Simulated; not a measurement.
# How long does PBE0 take for H2S4?

H2S4 has 6 atoms, and is taken here as neutral and with spin multiplicity 3, which need not be its ground state. A run at the PBE0-D4/def2-TZVP level (160 basis functions) took 19 s, on 4 threads of an Intel Xeon at 2.5 GHz. Every run below took under a minute.

Neighbour distances: S–S 2.07 Å, S–H 1.36 Å. Single points, computed with an electronic-structure code. Settings: def2-TZVP (160 functions); unrestricted; no search from other starts. Each one ran with 4 threads of an Intel Xeon at 2.5 GHz.

| Method | Energy (hartree) | Wall time | Notes |
| --- | --- | --- | --- |
| PBE-D4 | −1593.24956 | 4.4 s | started from an earlier run |
| r²SCAN-D4 | −1593.80298 | 20 s | started from an earlier run |
| PBE0-D4 | −1593.35371 | 19 s |  |

No ratio to PBE-D4 is drawn for r²SCAN-D4 or PBE0-D4, because of different settings or a start from an earlier run.

The PBE0-D4 run was launched with `dft run in.yaml --threads 4 --pin off --events-out ev --progress --plain --max-ram 3916MiB`.

Times are wall-clock times, each measured once on a host shared with other jobs, which makes it rough. The program was a development build of December 2026, and later builds may differ in speed. The results hold for the settings shown, and need not be converged.
